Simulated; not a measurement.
# How long does HSE06 take for SiO2?

The system is a crystal of composition SiO2. A run at the HSE06 level (12 atoms, 4×2×4 k mesh) finished in 47 s, on one NVIDIA H100 GPU and 2 threads of an AMD EPYC 7R13 (Zen 3). Every run below took under ten minutes.

Cell: 12 atoms, space group C222_1, edges of 4.928, 8.200 and 5.052 Å, angles of 90°, 119.2° and 90°, 14.85 Å³ per atom. Single points with forces, stress and bands on a path, computed with an electronic-structure code. Settings: no spin polarisation. Each one ran with one NVIDIA H100 GPU and 2 threads of an AMD EPYC 7R13 (Zen 3).
- PBE (plane waves to 420 eV with PAW; 6×4×6 mesh): 11 s; gap 5.72 eV, pressure 4.5 GPa, largest force 0.277 eV/Å
- r²SCAN (plane waves to 500 eV with PAW; 6×4×6 mesh): 14 s; gap 6.34 eV, pressure 0.0 GPa, largest force 0.001 eV/Å
- HSE06 (plane waves to 420 eV with PAW; 4×2×4 mesh; also fields on a grid): 47 s; gap 7.49 eV, pressure 0.0 GPa, largest force 0.062 eV/Å
- PBE0 (plane waves to 420 eV with PAW; 4×2×4 mesh): 40 s; gap 8.26 eV, pressure −0.1 GPa, largest force 0.069 eV/Å

No ratio to PBE is drawn for r²SCAN, HSE06 or PBE0, since the runs differ in settings.

Starting cell: 12 atoms, space group P2_1, edges of 5.187, 8.465 and 5.227 Å, angles of 90°, 119.2° and 90°, 16.69 Å³ per atom. Relaxations of cell and atoms, run with an electronic-structure code. Settings: a 6×3×6 k mesh; no spin polarisation. Each one ran with 4 threads of an Arm Neoverse V1.
- PBE-D4 (plane waves to 420 eV with PAW): 4.3 min; relaxed volume 14.65 Å³/atom, gap 5.65 eV
- r²SCAN-D3(BJ) (plane waves to 500 eV with PAW): 8.0 min; relaxed volume 14.35 Å³/atom, gap 6.40 eV

No ratio is drawn from the two times, since the runs differ in settings.

The r²SCAN-D3(BJ) run was launched with `dft run input.yaml --threads 4 --pin off --max-ram 11264MiB --backend cpu --events-out ev --progress --plain --runs-dir out`.

Each time is the wall time of a single run on a shared host, where other jobs can slow it. Other jobs may have used the GPU too. The times of the program are those of a development build of December 2026. Gaps are read on the k mesh, which can miss the band edges. The results hold for the settings shown, and need not be converged.
